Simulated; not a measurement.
# Mg3Zn2O5 at 3 levels of theory: results, times and hardware

The system is a crystal of composition Mg3Zn2O5. A run at the r²SCAN level (10 atoms, 10×10×10 k mesh) took 74 s, on 4 threads of an Intel Xeon 6975P-C (Granite Rapids). Every run below took under five minutes.

Cell: 10 atoms, space group Immm, edges of 8.011 Å, angles of 158.2°, 149° and 38.2°, 9.84 Å³ per atom. Single points with forces and stress, run with an electronic-structure code. Settings: no spin polarisation. Each one ran with 4 threads of an Intel Xeon 6975P-C (Granite Rapids).
- PBE (plane waves to 420 eV with PAW; 8×8×8 mesh): 4.0 s; gap 2.52 eV, pressure 0.0 GPa, largest force 0.003 eV/Å
- PBEsol (plane waves to 420 eV with PAW; 10×10×10 mesh; also bands on a path, DOS, Bader charges, populations and fields on a grid): 44 s; gap 2.43 eV, pressure −5.6 GPa, largest force 0.132 eV/Å
- r²SCAN (plane waves to 500 eV with PAW; 10×10×10 mesh; also bands on a path, DOS, Bader charges and populations): 74 s; gap 3.19 eV, pressure −6.3 GPa, largest force 0.105 eV/Å

No ratio to PBE is drawn for r²SCAN, since the runs differ in settings.

The r²SCAN run was launched with `dft run input.yaml --threads 4 --pin off --max-ram 8192MiB --backend cpu --events-out ev --progress --plain --runs-dir out`.

Times are wall-clock times, each measured once on a shared host, where other jobs can slow it. The program was a development build of December 2026, and later builds may differ in speed. Gaps are read on the k mesh, which can miss the band edges. Results belong to these settings; their convergence is not shown here.
